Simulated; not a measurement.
# Timings for C6H3ClGe: BLYP, CCSD(T) and more

C6H3ClGe (SMILES C#[C][Ge]([Cl])([C]#C)[C]#C) has 11 atoms, and is taken here as neutral and with spin multiplicity 1. A run at the CCSD(T)/def2-SVP level (149 basis functions) needed 41 s, on 4 threads of an Arm Neoverse V1.

Neighbour distances: Ge–Cl 2.14 Å, Ge–C 1.88 Å, C–C 1.20 Å, C–H 1.07 Å. Single points, run with an electronic-structure code. Hardware for each run: 4 threads of an Arm Neoverse V1.

| Method | Basis | Energy (hartree) | Correlation energy (hartree) | HOMO–LUMO gap (eV) | Dipole (D) | Wall time | Notes |
| --- | --- | --- | --- | --- | --- | --- | --- |
| BLYP-D4 | def2-TZVPP (318 functions) | −2767.59590 | – | 5.04 | – | 4.9 s |  |
| revPBE-D4 | def2-TZVPP (318 functions) | −2767.31420 | – | 5.11 | – | 4.3 s |  |
| B97M-V | def2-TZVPP (318 functions) | −2767.09580 | – | 5.55 | – | 18 s |  |
| r²SCAN-D4 | def2-TZVPP (318 functions) | −2767.41422 | – | 5.49 | 2.11 | 11 s | also forces |
| HSE06-D4 | def2-TZVPP (318 functions) | −2766.87622 | – | 6.40 | – | 8.5 s |  |
| LC-ωPBE | def2-TZVPP (318 functions) | −2766.99290 | – | 12.22 | – | 5.5 s |  |
| PBE0-D4 | def2-TZVPP (318 functions) | −2766.89664 | – | 7.17 | – | 8.5 s |  |
| PBE-QIDH | def2-TZVPP (318 functions) | −2766.44324 | – | – | – | 15 s | 20 frozen orbitals |
| MP2 | def2-TZVPP (318 functions) | −2765.11438 | −1.31883 | – | – | 10 s | 20 frozen orbitals |
| RPA@PBE | def2-TZVPP (318 functions) | −2765.76563 | −2.06005 | – | – | 12 s | 20 frozen orbitals |
| CCSD(T) | def2-SVP (149 functions) | −2764.27369 | −1.16610 | – | – | 41 s | 20 frozen orbitals |

On like hardware and at like settings, PBE-QIDH/def2-TZVPP took about 3.0 times as long as BLYP-D4/def2-TZVPP, MP2/def2-TZVPP about 2.1 times and RPA@PBE/def2-TZVPP about 2.5 times. No ratio to BLYP-D4/def2-TZVPP is drawn for r²SCAN-D4/def2-TZVPP or CCSD(T)/def2-SVP, since the runs differ in settings.

The CCSD(T)/def2-SVP run was launched with `dft run in.yaml --threads 4 --pin off --events-out ev --progress --plain --max-ram 11315MiB`.

Times are wall-clock times, each measured once on a host shared with other jobs, which makes it rough. The program was a development build of December 2026, and later builds may differ in speed. Unless noted, its times include a search for a lower state from other starts. The results hold for the settings shown, and need not be converged.
